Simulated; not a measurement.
How long does CCSD(T) take for C4H10GeO?

C4H10GeO (SMILES CC[C](=O)[GeH2][CH3]) has 16 atoms, and is taken here as neutral and with spin multiplicity 1. A run at the CCSD(T)/def2-SVP level (152 basis functions) finished in 20 s, on 4 threads of an Intel Xeon Platinum 8375C (Ice Lake). Every run below took under a minute.

Neighbour distances include: Ge–C 1.96 to 2.04 Å, C–O 1.22 Å, C–C 1.52 to 1.53 Å, Ge–H 1.56 Å. Single points, computed with an electronic-structure code. Each run used 4 threads of an Intel Xeon Platinum 8375C (Ice Lake).

Method   Basis                       Energy (hartree)  Correlation energy (hartree)  Wall time  Notes
MP2      def2-TZVPP (343 functions)  −2308.78099       −1.18010                      6.9 s      14 frozen orbitals
CCSD(T)  def2-SVP (152 functions)    −2308.14323       −1.07075                      20 s       14 frozen orbitals

No cost ratio is given, since the runs differ in settings.

Another geometry was used too. Neighbour distances include: Ge–C 1.96 to 2.02 Å, C–O 1.21 Å, C–C 1.50 to 1.52 Å, Ge–H 1.51 Å. Single point, computed with an electronic-structure code. Settings: def2-SVP (152 functions); no search from other starts. r²SCAN-D4 took 1.2 s on 4 threads of an Intel Xeon Platinum 8375C (Ice Lake). Result: energy −2310.08327 hartree.

The CCSD(T)/def2-SVP run was launched with:
    dft run input.yaml --threads 4 --pin off --max-ram 7830MiB --events-out events.jsonl --progress --plain --runs-dir runs

Times are wall-clock times, each measured once on a shared host, where other jobs can slow it. The times of the program are those of a development build of December 2026. Unless noted, its times include a search for a lower state from other starts. The results hold for the settings shown, and need not be converged.
